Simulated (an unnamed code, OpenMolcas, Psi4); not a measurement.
# The cost of calculations on C2H6S2

C2H6S2 (SMILES SCCS) has 10 atoms, and is taken here as neutral and with spin multiplicity 1. A run at the CCSD(T)/cc-pVDZ level (94 basis functions) finished in 27 s in the unnamed code, on 1 thread of an Arm Neoverse V1.

Neighbour distances: C–S 1.81 to 1.82 Å, C–C 1.51 Å, S–H 1.34 Å, C–H 1.09 Å. Single points, computed with the unnamed code. Settings: cc-pVDZ (94 functions). Hardware for each run: 1 thread of an Arm Neoverse V1.

| Method | Energy (hartree) | Correlation energy (hartree) | HOMO–LUMO gap (eV) | Wall time | Notes |
| --- | --- | --- | --- | --- | --- |
| BLYP | −876.13152 | – | 4.88 | 8.7 s |  |
| SVWN5 | −872.69955 | – | 4.86 | 6.3 s |  |
| r²SCAN | −876.09832 | – | 5.56 | 17 s |  |
| HF | −874.28847 | – | 13.46 | 4.2 s |  |
| B3LYP | −876.23584 | – | 6.66 | 12 s |  |
| PBE0 | −875.82914 | – | 7.18 | 12 s |  |
| ωB97M-V | −876.10601 | – | 11.32 | 90 s |  |
| B2PLYP | −875.82235 | – | – | 17 s | 12 frozen orbitals |
| MP2 | −874.84791 | −0.55944 | – | 4.8 s | 12 frozen orbitals |
| RPA@PBE | −875.19446 | −0.93637 | – | 15 s | 12 frozen orbitals |
| CCSD(T) | −874.92344 | −0.63496 | – | 27 s | 12 frozen orbitals |

With matching settings and hardware, B2PLYP took about 1.9 times as long as BLYP, MP2 about 0.55 times and RPA@PBE about 1.7 times. A ratio under one can come from fewer iterations or a quieter host. No ratio to BLYP is drawn for CCSD(T), since the runs differ in settings. MP2 gives 88 % of the correlation energy of CCSD(T).

The geometry is the same as above. Single points, run with Psi4 1.11. Settings: cc-pVDZ (94 functions).

| Method | Energy (hartree) | Correlation energy (hartree) | HOMO–LUMO gap (eV) | Dipole (D) | Hardware | Notes |
| --- | --- | --- | --- | --- | --- | --- |
| PBE | −875.74199 | – | 4.95 | 2.69 | 1 thread, AMD EPYC 7R43 (Zen 3) | also forces |
| r²SCAN | −876.09838 | – | 5.56 | 2.87 | 1 thread, AMD EPYC 7R43 (Zen 3) | also forces |
| HF | −874.28847 | – | 13.46 | 2.99 | 1 thread, Intel Xeon 6975P-C (Granite Rapids) |  |
| PBE0 | −875.82914 | – | 7.18 | 2.83 | 1 thread, Intel Xeon Platinum 8375C (Ice Lake) | also forces |
| DSD-PBEP86 | −875.37268 | – | – | – | 1 thread, Intel Xeon Platinum 8488C (Sapphire Rapids) | 12 frozen orbitals; density fitting for correlation |
| MP2 | −874.84791 | −0.55944 | – | – | 1 thread, Intel Xeon 6975P-C (Granite Rapids) | 12 frozen orbitals |
| MP3 | −874.89848 | −0.61000 | – | – | 1 thread, Intel Xeon Platinum 8488C (Sapphire Rapids) | 12 frozen orbitals |
| CCSD | −874.90509 | −0.61661 | – | – | 1 thread, Intel Xeon 6975P-C (Granite Rapids) | 12 frozen orbitals |

MP2 gives 91 % of the correlation energy of CCSD.

The geometry is the same as above. Single points, computed with OpenMolcas 26.06. Settings: cc-pVDZ (94 functions). Each run used 1 thread of an Arm Neoverse N1.

| Method | Energy (hartree) | Correlation energy (hartree) | HOMO–LUMO gap (eV) | Dipole (D) | Notes |
| --- | --- | --- | --- | --- | --- |
| PBE | −875.74199 | – | 4.95 | 2.69 | also forces |
| r²SCAN | −876.09829 | – | 5.56 | 2.87 | also forces |
| HF | −874.28847 | – | 13.46 | 2.99 | also forces |
| B3LYP | −876.23584 | – | 6.66 | 2.68 | also forces |
| B2PLYP | −875.82235 | – | – | – | 12 frozen orbitals |
| MP2 | −874.84791 | −0.55944 | – | – | 12 frozen orbitals |
| CCSD(T) | −874.92344 | −0.63496 | – | – | 12 frozen orbitals |

MP2 gives 88 % of the correlation energy of CCSD(T).

Neighbour distances at the start: C–S 1.83 Å, C–C 1.51 Å, S–H 1.33 Å, C–H 1.09 Å. Geometry optimisation, run with the unnamed code. Settings: def2-TZVP (172 functions). PBE0-D4 took 5.5 s on one NVIDIA H100 GPU and 2 threads of an AMD EPYC 7R13 (Zen 3). Result: energy −875.88806 hartree, dipole 1.41 D.

The CCSD(T)/cc-pVDZ (unnamed code) run was launched with `dft run input.yaml --threads 1 --pin off --max-ram 3480MiB --events-out events.jsonl --progress --plain --runs-dir runs`.

Each time is the wall time of a single run on a host shared with other jobs, which makes it rough. Other jobs may have used the GPU too. The times of the unnamed code are those of a development build of December 2026. Unless noted, its times include a search for a lower state from other starts. Results belong to these settings; their convergence is not shown here.
